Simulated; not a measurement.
# The cost of calculations on C2H4FNOSi

C2H4FNOSi has 10 atoms, and is taken here as neutral and with spin multiplicity 1. A run at the CCSD(T)/def2-TZVPP level (253 basis functions) took 2.7 min, on 4 threads of an Arm Neoverse V2. Every run below took under five minutes.

Neighbour distances include: Si–O 1.63 Å, Si–N 1.79 Å, Si–C 1.83 to 2.16 Å, C–F 1.32 Å. Single points, run with an electronic-structure code. Each one ran with 4 threads of an Arm Neoverse V2.

| Method | Basis | Energy (hartree) | Correlation energy (hartree) | HOMO–LUMO gap (eV) | Dipole (D) | Wall time | Notes |
| --- | --- | --- | --- | --- | --- | --- | --- |
| PBE-D4 | def2-TZVPP (253 functions) | −597.63322 | – | 4.61 | 0.43 | 2.1 s | also forces |
| r²SCAN-D4 | def2-TZVPP (253 functions) | −597.93572 | – | 5.15 | 0.43 | 3.9 s | also forces |
| PBE0-D4 | def2-TZVPP (253 functions) | −597.66565 | – | 6.76 | – | 2.5 s |  |
| ωB97M-V | def2-TZVPP (253 functions) | −598.00084 | – | 10.80 | 0.34 | 9.0 s | also forces |
| ωB97X-V | def2-TZVPP (253 functions) | −597.96402 | – | 11.17 | – | 6.5 s |  |
| B2PLYP | def2-TZVPP (253 functions) | −597.77957 | – | – | – | 4.6 s | 10 frozen orbitals |
| MP2 | def2-QZVPP (475 functions) | −597.15426 | −1.20377 | – | – | 17 s | 10 frozen orbitals |
| CCSD(T) | def2-TZVPP (253 functions) | −597.11074 | −1.18348 | – | – | 2.7 min | 10 frozen orbitals |

On like hardware and at like settings, r²SCAN-D4/def2-TZVPP took about 1.8 times as long as PBE-D4/def2-TZVPP, and ωB97M-V/def2-TZVPP about 4.3 times. No ratio to PBE-D4/def2-TZVPP is drawn for the other higher levels, since the runs differ in settings.

The CCSD(T)/def2-TZVPP run was launched with `dft run in.yaml --threads 4 --pin off --events-out ev --progress --plain --max-ram 10444MiB`.

Times are wall-clock times, each measured once on a host shared with other jobs, which makes it rough. The program was a development build of December 2026, and later builds may differ in speed. Unless noted, its times include a search for a lower state from other starts. Results belong to these settings; their convergence is not shown here.
